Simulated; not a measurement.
Timings for AlSiNH6: BLYP, CCSD(T) and more

AlSiNH6 (SMILES N[SiH2][AlH2]) has 9 atoms, and is taken here as neutral and with spin multiplicity 1. A run at the CCSD(T)/def2-TZVPP level (199 basis functions) took 40 s, on 2 threads of an AMD EPYC 7B13 (Zen 3). Every run below took under a minute.

Neighbour distances include: Al–Si 2.46 Å, Si–N 1.73 Å, Si–H 1.49 to 1.50 Å, Al–H 1.59 Å. Single points, run with an electronic-structure code. Each one ran with 2 threads of an AMD EPYC 7B13 (Zen 3).

Method     Basis                       Energy (hartree)  Correlation energy (hartree)  HOMO–LUMO gap (eV)  Dipole (D)  Wall time  Notes
BLYP-D4    def2-TZVPP (199 functions)  −590.30387        –                             3.15                –           1.6 s
revPBE-D4  def2-TZVPP (199 functions)  −590.20306        –                             3.19                –           1.7 s
B97M-V     def2-TZVPP (199 functions)  −590.18278        –                             3.58                –           6.5 s
r²SCAN-D4  def2-TZVPP (199 functions)  −590.23053        –                             3.68                1.32        3.9 s      also forces
HSE06-D4   def2-TZVPP (199 functions)  −590.00128        –                             4.39                –           2.6 s
PBE0-D4    def2-TZVPP (199 functions)  −590.01784        –                             5.16                –           2.2 s
ωB97X-V    def2-TZVPP (199 functions)  −590.21650        –                             9.38                –           7.5 s
PBE-QIDH   def2-TZVPP (199 functions)  −589.83196        –                             –                   –           6.5 s      11 frozen orbitals
MP2        def2-QZVPP (377 functions)  −589.31340        −0.45506                      –                   –           14 s       11 frozen orbitals
RPA@PBE    def2-TZVPP (199 functions)  −589.57975        −0.78229                      –                   –           3.4 s      11 frozen orbitals
CCSD(T)    def2-TZVPP (199 functions)  −589.32460        −0.48550                      –                   –           40 s       11 frozen orbitals

On like hardware and at like settings, PBE-QIDH/def2-TZVPP took about 4.2 times as long as BLYP-D4/def2-TZVPP, RPA@PBE/def2-TZVPP about 2.2 times and CCSD(T)/def2-TZVPP about 26 times. No ratio to BLYP-D4/def2-TZVPP is drawn for r²SCAN-D4/def2-TZVPP or MP2/def2-QZVPP, since the runs differ in settings.

The CCSD(T)/def2-TZVPP run was launched with:
    dft run in.yaml --threads 2 --pin off --events-out ev --progress --plain --max-ram 4352MiB

Each time is the wall time of a single run on a host shared with other jobs, which makes it rough. The times of the program are those of a development build of December 2026. Unless noted, its times include a search for a lower state from other starts. The results hold for the settings shown, and need not be converged.
